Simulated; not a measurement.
# Timings for C2H8O2Si2: PBE, CCSD(T) and more

C2H8O2Si2 (SMILES O[SiH](O)C=C[SiH3]) has 14 atoms, and is taken here as neutral and with spin multiplicity 1. A run at the CCSD(T)/def2-TZVPP level (320 basis functions) took 6.0 s, on one NVIDIA H100 GPU and 2 threads of an AMD EPYC 7R13 (Zen 3). Every run below took under ten seconds.

Neighbour distances include: Si–O 1.64 to 1.65 Å, Si–C 1.85 to 1.88 Å, C–C 1.34 Å, Si–H 1.48 to 1.49 Å. Single points, run with an electronic-structure code. Hardware for each run: one NVIDIA H100 GPU and 2 threads of an AMD EPYC 7R13 (Zen 3).

| Method | Basis | Energy (hartree) | Correlation energy (hartree) | HOMO–LUMO gap (eV) | Dipole (D) | Wall time | Notes |
| --- | --- | --- | --- | --- | --- | --- | --- |
| PBE-D4 | def2-TZVPP (320 functions) | −810.08841 | – | 4.75 | 1.72 | 3.8 s | also forces |
| r²SCAN-D4 | def2-TZVPP (320 functions) | −810.48265 | – | 5.17 | 1.77 | 4.6 s | also forces |
| B3LYP-D4 | def2-TZVPP (320 functions) | −810.72488 | – | 6.45 | 1.81 | 3.5 s | also forces |
| PBE0-D4 | def2-TZVPP (320 functions) | −810.15759 | – | 6.86 | – | 3.7 s |  |
| ωB97X-V | def2-TZVPP (320 functions) | −810.48975 | – | 11.36 | – | 4.4 s |  |
| B2PLYP | def2-TZVPP (320 functions) | −810.24542 | – | – | – | 3.4 s | 14 frozen orbitals |
| MP2 | def2-QZVPP (608 functions) | −809.35060 | −1.12692 | – | – | 5.5 s | 14 frozen orbitals |
| CCSD(T) | def2-TZVPP (320 functions) | −809.33594 | −1.14153 | – | – | 6.0 s | 14 frozen orbitals |

No ratio to PBE-D4/def2-TZVPP is drawn for the higher levels, because of different settings or a GPU on a shared host.

The CCSD(T)/def2-TZVPP run was launched with `dft run in.yaml --threads 2 --pin off --events-out ev --progress --plain --max-ram 22528MiB --backend cuda --devices 0, --max-vram 18GiB`.

Each time is the wall time of a single run on a shared host, where other jobs can slow it. Other jobs may have used the GPU too. The program was a development build of December 2026, and later builds may differ in speed. Unless noted, its times include a search for a lower state from other starts. The results hold for the settings shown, and need not be converged.
